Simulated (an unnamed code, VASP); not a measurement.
Ca2Si at 10 levels of theory: results, times and hardware

The system is a crystal of composition Ca2Si. A run at the G₀W₀@PBE level (3 atoms, 4×4×4 k mesh) finished in 11 min in the unnamed code, on 2 threads of an Arm Neoverse V1.

Cell: 3 atoms, space group Fm-3m, edges of 5.062 Å, angles of 60°, 30.58 Å³ per atom. Single points, run with the unnamed code. Settings: a 4×4×4 k mesh; no spin polarisation.

Method      Basis                               Gap (eV)  Pressure (GPa)  Correlation energy (eV/atom)  Wall time  Hardware                                            Notes
PBE         PAW, 420 eV                         0.55      0.1             –                             0.53 s     4 threads, AMD EPYC 7R43 (Zen 3)                    also forces and stress
r²SCAN      PAW, 500 eV                         0.78      0.0             –                             1.2 s      4 threads, Arm Neoverse V1                          also forces, stress and fields on a grid
HF          PAW, 420 eV                         5.49      4.4             –                             45 s       2 threads, Arm Neoverse V1                          also forces, stress and bands on a path
HSE06       PAW, 420 eV                         1.03      0.2             –                             39 s       2 threads, Arm Neoverse V1                          also forces, stress and bands on a path
PBE0        PAW, 420 eV                         1.67      0.1             –                             39 s       2 threads, Arm Neoverse V1                          also forces, stress and bands on a path
RPA@PBE     norm-conserving potentials, 925 eV  –         –               −13.061                       3.8 min    1 × NVIDIA H100 + 2 threads, AMD EPYC 7R13 (Zen 3)  response to 207 eV, extrapolated; also fields on a grid
G₀W₀@HSE06  PAW, 420 eV                         1.29      –               –                             58 s       1 × NVIDIA H100 + 2 threads, AMD EPYC 7R13 (Zen 3)  679 empty bands; screening to 220 eV; contour deformation
G₀W₀@LDA    PAW, 420 eV                         0.98      –               –                             98 s       2 threads, Arm Neoverse V1                          345 empty bands; screening to 140 eV; contour deformation
G₀W₀@PBE    PAW, 420 eV                         1.01      –               –                             11 min     2 threads, Arm Neoverse V1                          679 empty bands; screening to 220 eV; contour deformation

On like hardware and at like settings, PBE0 took about 0.86 times as long as HF. A ratio under one can come from fewer iterations or a quieter host. No ratio to HF is drawn for some of the others, since the runs differ in hardware or settings. From PBE to HSE06 the gap goes from 0.55 to 1.03 eV. The 1.29 eV of G₀W₀@HSE06 is a quasiparticle gap; its starting point has 1.03 eV.

The cell is the same as above. Single points, computed with VASP 6.6.1. Settings: no spin polarisation. Each one ran with 1 MPI rank on an Intel Xeon 6975P-C (Granite Rapids).

Method    Basis                          k mesh  Gap (eV)  Pressure (GPa)  Notes
LDA       PAW (Ca_sv, Si), 520 eV        4×4×4   0.49      −2.4
r²SCAN    PAW (Ca_sv, Si), 520 eV        4×4×4   0.77      0.1
HSE06     PAW (Ca_sv, Si), 520 eV        4×4×4   1.03      0.2
G₀W₀@LDA  PAW (Ca_sv_GW, Si_GW), 500 eV  2×2×2   0.68      –               72 bands; screening to 80 eV; PRECFOCK = Fast

From LDA to HSE06 the gap goes from 0.49 to 1.03 eV. The 0.68 eV of G₀W₀@LDA is a quasiparticle gap; its starting point has 0.35 eV.

The starting cell is the same as above. Relaxation of cell and atoms, run with the unnamed code. Settings: plane waves to 420 eV with PAW; a 4×4×4 k mesh; no spin polarisation. HSE06 took 2.2 min on one NVIDIA H100 GPU and 2 threads of an AMD EPYC 7R13 (Zen 3). Result: relaxed volume 30.74 Å³/atom, gap 1.03 eV.

Starting cell: 3 atoms, space group Fm-3m, edges of 5.070 Å, angles of 60°, 30.72 Å³ per atom. Relaxations of cell and atoms, run with the unnamed code. Settings: an 8×8×8 k mesh; no spin polarisation.

Method  Basis        Relaxed volume (Å³/atom)  Gap (eV)  Wall time  Hardware                                               Notes
PBE     PAW, 420 eV  30.66                     0.56      7.9 s      1 thread, Intel Xeon Platinum 8488C (Sapphire Rapids)  also fields on a grid
r²SCAN  PAW, 500 eV  30.58                     0.78      16 s       1 thread, Arm Neoverse V2

No cost ratio is given, since the runs differ in hardware and settings.

The G₀W₀@PBE run was launched with:
    dft run input.yaml --threads 2 --pin off --max-ram 2211MiB --backend cpu --events-out ev --progress --plain --runs-dir out

Times are wall-clock times, each measured once on a host shared with other jobs, which makes it rough. Other jobs may have used the GPU too. The unnamed code was a development build of December 2026, and later builds may differ in speed. Gaps are read on the k mesh, which can miss the band edges. The 2×2×2 mesh is coarse, and a denser one would cost more. Results belong to these settings; their convergence is not shown here.
